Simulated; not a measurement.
# SbN2H4OCl: results and run times by method

SbN2H4OCl has 9 atoms, and is taken here as neutral and with spin multiplicity 1. A run at the r²SCAN-D4/def2-SVP level (106 basis functions) finished in 2.5 s, on 2 threads of an Arm Neoverse V2. Every run below took under ten seconds.

Neighbour distances include: Sb–Cl 2.95 Å, Sb–O 1.76 Å, Sb–N 2.02 Å, N–N 1.42 Å. Single points, run with an electronic-structure code. Hardware for each run: 2 threads of an Arm Neoverse V2.

| Method | Basis | Energy (hartree) | HOMO–LUMO gap (eV) | Wall time | Notes |
| --- | --- | --- | --- | --- | --- |
| r²SCAN-D4 | def2-SVP (106 functions) | −887.18049 | 2.26 | 2.5 s | no search from other starts; core potential |
| HF | STO-3G (55 functions) | −6889.42647 | – | 0.62 s |  |

No ratio is drawn from the two times, since the runs differ in settings.

The r²SCAN-D4/def2-SVP run was launched with `dft run input.yaml --threads 2 --pin off --max-ram 4350MiB --events-out events.jsonl --progress --plain --runs-dir runs`.

Each time is the wall time of a single run on a host shared with other jobs, which makes it rough. The times of the program are those of a development build of December 2026. Unless noted, its times include a search for a lower state from other starts. Results belong to these settings; their convergence is not shown here.
